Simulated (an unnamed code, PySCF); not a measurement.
# What r²SCAN cost for C5H4BrNO

C5H4BrNO (SMILES [O-][n+]1ccccc1Br) has 12 atoms, and is taken here as neutral and with spin multiplicity 1.

Neighbour distances include: C–Br 1.88 Å, N–O 1.25 Å, C–N 1.35 to 1.36 Å, C–C 1.37 to 1.39 Å. Single points, run with the unnamed code. Hardware for each run: 4 threads of an AMD EPYC 9R45 (Zen 5).

| Method | Basis | Energy (hartree) | Wall time | Notes |
| --- | --- | --- | --- | --- |
| r²SCAN-D4 | def2-SVP (150 functions) | −2896.26831 | 0.72 s | no search from other starts |
| HF | STO-3G (57 functions) | −2861.46348 | 0.14 s |  |

No cost ratio is given, since the runs differ in settings.

Neighbour distances include: C–Br 1.88 Å, N–O 1.25 Å, C–N 1.35 to 1.36 Å, C–C 1.37 to 1.39 Å. Single point, computed with PySCF 2.14.0 (with in-house routines). Settings: 6-311G** (194 functions); density fitting; continuum solvent, dichloromethane. LC-ωPBE result: energy −2896.45634 hartree, HOMO–LUMO gap 9.76 eV, dipole 6.33 D.

The r²SCAN-D4/def2-SVP run was launched with `dft run input.yaml --threads 4 --pin off --max-ram 7830MiB --events-out events.jsonl --progress --plain --runs-dir runs`.

Each time is the wall time of a single run on a shared host, where other jobs can slow it. The times of the unnamed code are those of a development build of December 2026. Unless noted, its times include a search for a lower state from other starts. Results belong to these settings; their convergence is not shown here.
